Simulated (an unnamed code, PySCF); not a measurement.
The cost of calculations on C2H8O4Si

C2H8O4Si (SMILES CCO[Si](O)(O)O) has 15 atoms, and is taken here as neutral and with spin multiplicity 1. A run at the CCSD(T)/def2-TZVPP level (340 basis functions) needed 8.1 s in the unnamed code, on one NVIDIA H100 GPU and 2 threads of an AMD EPYC 7R13 (Zen 3).

Neighbour distances include: Si–O 1.62 to 1.63 Å, C–O 1.42 Å, C–C 1.51 Å, O–H 0.96 Å. Single points, run with the unnamed code. Each run used one NVIDIA H100 GPU and 2 threads of an AMD EPYC 7R13 (Zen 3).

Method     Basis                       Energy (hartree)  Correlation energy (hartree)  HOMO–LUMO gap (eV)  Dipole (D)  Wall time  Notes
PBE-D4     def2-TZVPP (340 functions)  −671.23821        –                             6.38                0.31        3.1 s      also forces
r²SCAN-D4  def2-TZVPP (340 functions)  −671.59822        –                             7.41                0.33        3.5 s      also forces
B3LYP-D4   def2-TZVPP (340 functions)  −671.85719        –                             8.26                0.36        3.5 s      also forces
PBE0-D4    def2-TZVPP (340 functions)  −671.28160        –                             8.89                –           2.8 s
ωB97X-V    def2-TZVPP (340 functions)  −671.64367        –                             13.29               –           3.9 s
B2PLYP     def2-TZVPP (340 functions)  −671.43188        –                             –                   –           3.3 s      11 frozen orbitals
MP2        def2-QZVPP (652 functions)  −670.74590        −1.52704                      –                   –           4.3 s      11 frozen orbitals
CCSD(T)    def2-TZVPP (340 functions)  −670.69297        −1.50254                      –                   –           8.1 s      11 frozen orbitals

No ratio to PBE-D4/def2-TZVPP is drawn for the higher levels, because of different settings or a GPU on a shared host.

Neighbour distances include: Si–O 1.62 to 1.63 Å, C–O 1.42 Å, C–C 1.51 Å, O–H 0.96 Å. Single points, computed with PySCF 2.14.0. Settings: density fitting. Hardware for each run: 8 threads of an Arm Neoverse V2.

Method     Basis                       Energy (hartree)  Correlation energy (hartree)  HOMO–LUMO gap (eV)  Dipole (D)  Notes
PBE-D4     def2-TZVPP (340 functions)  −671.23855        –                             6.39                0.34
r²SCAN-D4  def2-TZVPP (340 functions)  −671.59838        –                             7.42                0.37
PBE0-D4    def2-TZVPP (340 functions)  −671.28183        –                             8.90                0.38
PBE-QIDH   def2-TZVPP (340 functions)  −671.14656        –                             –                   –           11 frozen orbitals
MP2        def2-TZVPP (340 functions)  −670.60623        −1.41620                      –                   –           11 frozen orbitals
CCSD(T)    def2-SVP (142 functions)    −669.78513        −1.19027                      –                   –           11 frozen orbitals

The CCSD(T)/def2-TZVPP run was launched with:
    dft run in.yaml --threads 2 --pin off --events-out ev --progress --plain --max-ram 22528MiB --backend cuda --devices 0, --max-vram 18GiB

Each time is the wall time of a single run on a shared host, where other jobs can slow it. Other jobs may have used the GPU too. The unnamed code was a development build of December 2026, and later builds may differ in speed. Unless noted, its times include a search for a lower state from other starts. Results belong to these settings; their convergence is not shown here.
